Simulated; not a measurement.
# What HF and r²SCAN cost for B2GeH4Cl2

B2GeH4Cl2 has 9 atoms, and is taken here as neutral and with spin multiplicity 1. A run at the r²SCAN-D4/def2-SVP level (116 basis functions) took 2.5 s, on 2 threads of an Intel Xeon Platinum 8488C (Sapphire Rapids). Every run below took under ten seconds.

Neighbour distances include: Ge–Cl 2.43 to 2.76 Å, B–Ge 2.02 to 2.10 Å, B–Cl 1.85 to 1.93 Å, Ge–H 1.57 Å. Single points, run with an electronic-structure code. Each run used 2 threads of an Intel Xeon Platinum 8488C (Sapphire Rapids).

| Method | Basis | Energy (hartree) | HOMO–LUMO gap (eV) | Wall time | Notes |
| --- | --- | --- | --- | --- | --- |
| r²SCAN-D4 | def2-SVP (116 functions) | −3048.82990 | 3.44 | 2.5 s | no search from other starts |
| HF | STO-3G (50 functions) | −3012.00355 | – | 0.59 s |  |

No cost ratio is given, since the runs differ in settings.

The r²SCAN-D4/def2-SVP run was launched with `dft run input.yaml --threads 2 --pin off --max-ram 4350MiB --events-out events.jsonl --progress --plain --runs-dir runs`.

Times are wall-clock times, each measured once on a host shared with other jobs, which makes it rough. The program was a development build of December 2026, and later builds may differ in speed. Unless noted, its times include a search for a lower state from other starts. The results hold for the settings shown, and need not be converged.
